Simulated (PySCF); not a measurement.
# How long does PBE0 take for C6H15AlO2?

C6H15AlO2 (SMILES COCC1CCC[O+]1[AlH3-]) has 24 atoms, and is taken here as neutral and with spin multiplicity 1. An NMR calculation at the PBE0/pcSseg-1 level (235 basis functions) took 49 s in PySCF, on 1 thread of an Arm Neoverse V1. Every run below took under a minute.

Neighbour distances include: Al–O 2.00 Å, C–O 1.39 to 1.45 Å, C–C 1.51 to 1.52 Å, Al–H 1.60 to 1.61 Å. NMR calculations, computed with PySCF 2.14.0 (with in-house routines). Settings: pcSseg-1 (235 functions); density fitting. Each run used 1 thread of an Arm Neoverse V1.
- PBE0 (continuum solvent, water): 49 s; mean C shielding 125.8 ppm, mean H shielding 28.02 ppm, HOMO–LUMO gap 8.01 eV
- WP04: 47 s; mean C shielding 112.2 ppm, mean H shielding 28.61 ppm, HOMO–LUMO gap 7.08 eV

No cost ratio is given, since the runs differ in settings.

Each time is the wall time of a single run on a shared host, where other jobs can slow it. Results belong to these settings; their convergence is not shown here.
